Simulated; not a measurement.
# Timings for C6H21Ge3N3: PBE, MP2 and more

C6H21Ge3N3 has 33 atoms, and is taken here as neutral and with spin multiplicity 1. A run at the MP2/def2-SVP level (327 basis functions) needed 13 s, on 4 threads of an Intel Xeon 6975P-C (Granite Rapids), building on an earlier run. Every run below took under a minute.

Neighbour distances: Ge–N 1.86 to 1.87 Å, Ge–C 1.96 to 1.97 Å, N–H 1.02 to 1.03 Å, C–H 1.11 Å. Single points, computed with an electronic-structure code. Settings: no search from other starts. Each one ran with 4 threads of an Intel Xeon 6975P-C (Granite Rapids).

| Method | Basis | Energy (hartree) | Correlation energy (hartree) | HOMO–LUMO gap (eV) | Dipole (D) | Wall time | Notes |
| --- | --- | --- | --- | --- | --- | --- | --- |
| PBE-D4 | def2-SVP (327 functions) | −6634.14883 | – | 4.87 | 1.07 | 5.5 s | started from an earlier run; also forces |
| r²SCAN-D4 | def2-SVP (327 functions) | −6635.36546 | – | 5.73 | – | 8.0 s | started from an earlier run |
| HF | 6-31G (204 functions) | −6627.88413 | – | 13.76 | – | 4.0 s |  |
| B3LYP-D4 | 6-31G (204 functions) | −6635.77906 | – | 6.61 | – | 6.0 s |  |
| PBE0-D4 | def2-SVP (327 functions) | −6634.38227 | – | 7.10 | – | 9.5 s | started from an earlier run |
| MP2 | def2-SVP (327 functions) | −6630.00824 | −2.06883 | – | – | 13 s | 36 frozen orbitals; started from an earlier run |

At the same numerical settings on the same kind of machine, B3LYP-D4/6-31G took about 1.5 times as long as HF/6-31G. No ratio to HF/6-31G is drawn for PBE0-D4/def2-SVP or MP2/def2-SVP, since the runs differ in settings.

The MP2/def2-SVP run was launched with `dft run in.yaml --threads 4 --pin off --events-out ev --progress --plain --max-ram 6963MiB`.

Times are wall-clock times, each measured once on a host shared with other jobs, which makes it rough. The times of the program are those of a development build of December 2026. The results hold for the settings shown, and need not be converged.
